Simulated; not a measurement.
# Si2HOClF at 2 levels of theory: results, times and hardware

Si2HOClF (SMILES O=[Si](F)[SiH]Cl) has 6 atoms, and is taken here as neutral and with spin multiplicity 2. A run at the r²SCAN-D4/def2-SVP level (87 basis functions) needed 1.3 s, on 2 threads of an Intel Xeon 6975P-C (Granite Rapids). Every run below took under ten seconds.

Neighbour distances include: Si–Cl 2.03 Å, Si–Si 2.26 Å, Si–F 1.61 Å, Si–O 1.51 Å. Single points, run with an electronic-structure code. Settings: unrestricted. Hardware for each run: 2 threads of an Intel Xeon 6975P-C (Granite Rapids).

| Method | Basis | Energy (hartree) | Wall time | Notes |
| --- | --- | --- | --- | --- |
| r²SCAN-D4 | def2-SVP (87 functions) | −1214.29249 | 1.3 s | no search from other starts |
| HF | STO-3G (38 functions) | −1198.22859 | 0.58 s |  |

No cost ratio is given, since the runs differ in settings. ⟨S²⟩ of the unrestricted determinant reaches 1.20, against 0.75 for a pure spin state.

The r²SCAN-D4/def2-SVP run was launched with `dft run input.yaml --threads 2 --pin off --max-ram 4350MiB --events-out events.jsonl --progress --plain --runs-dir runs`.

Each time is the wall time of a single run on a host shared with other jobs, which makes it rough. The program was a development build of December 2026, and later builds may differ in speed. Unless noted, its times include a search for a lower state from other starts. Results belong to these settings; their convergence is not shown here.
